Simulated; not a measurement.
# What HF and r²SCAN cost for C5H6GeO2

C5H6GeO2 (SMILES O=[CH][GeH2][c]1ccco1) has 14 atoms, and is taken here as neutral and with spin multiplicity 1. A run at the r²SCAN-D4/def2-SVP level (160 basis functions) needed 3.6 s, on 2 threads of an Intel Xeon at 2.7 GHz. Every run below took under ten seconds.

Neighbour distances include: Ge–C 1.94 to 2.01 Å, C–O 1.20 to 1.35 Å, C–C 1.36 to 1.41 Å, Ge–H 1.50 Å. Single points, run with an electronic-structure code. Hardware for each run: 2 threads of an Intel Xeon at 2.7 GHz.
- r²SCAN-D4 (def2-SVP, 160 functions; no search from other starts): 3.6 s; energy −2420.82370 hartree
- HF (STO-3G, 59 functions): 0.68 s; energy −2389.92167 hartree

No cost ratio is given, since the runs differ in settings.

The r²SCAN-D4/def2-SVP run was launched with `dft run input.yaml --threads 2 --pin off --max-ram 5220MiB --events-out events.jsonl --progress --plain --runs-dir runs`.

Each time is the wall time of a single run on a shared host, where other jobs can slow it. The program was a development build of December 2026, and later builds may differ in speed. Unless noted, its times include a search for a lower state from other starts. Results belong to these settings; their convergence is not shown here.
